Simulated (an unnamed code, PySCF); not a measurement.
Timings for C2H2Cl4: PBE, CCSD(T) and more

C2H2Cl4 has 8 atoms, and is taken here with a charge of +1 and with spin multiplicity 2. A run at the CCSD(T)/cc-pVDZ level (110 basis functions) took 5.4 min in the unnamed code, on 1 thread of an Intel Xeon 6975P-C (Granite Rapids).

Neighbour distances: C–Cl 1.77 Å, C–C 1.53 Å, C–H 1.09 Å. Single points, computed with the unnamed code. Settings: cc-pVDZ (110 functions); unrestricted. Each one ran with 1 thread of an Intel Xeon 6975P-C (Granite Rapids).

Method   Energy (hartree)  Correlation energy (hartree)  Wall time  Notes
PBE      −1917.01107       –                             26 s
revPBE   −1917.50057       –                             25 s
r²SCAN   −1917.68650       –                             53 s
HF       −1914.49578       –                             53 s
B3LYP    −1917.89330       –                             31 s
PBE0     −1917.14727       –                             36 s
ωB97M-V  −1917.70498       –                             3.6 min
MP2      −1915.29806       −0.80228                      67 s       22 frozen orbitals
CCSD(T)  −1915.40263       −0.90685                      5.4 min    22 frozen orbitals

No ratio to PBE is drawn for the higher levels, because of different settings or searches for a lower state. MP2 gives 88 % of the correlation energy of CCSD(T). The T1 diagnostic reaches 0.082, so coupled cluster is less dependable here than usual.

Another geometry was used too. Neighbour distances: C–Cl 1.77 to 1.78 Å, C–C 1.52 Å, C–H 1.09 Å. Single points, run with PySCF 2.14.0. Settings: cc-pVDZ (110 functions); unrestricted. Each run used 1 thread of an Arm Neoverse V1.

Method  Energy (hartree)  Notes
PBE     −1917.01220
r²SCAN  −1917.68749
PBE0    −1917.13366
B2PLYP  −1917.15102       22 frozen orbitals

The CCSD(T) run was launched with:
    dft run molecule.yaml --threads 1 --pin off --max-ram 3480MiB --events-out events.jsonl --progress --plain --runs-dir runs

Times are wall-clock times, each measured once on a host shared with other jobs, which makes it rough. The times of the unnamed code are those of a development build of December 2026. Unless noted, its times include a search for a lower state from other starts. The results hold for the settings shown, and need not be converged.
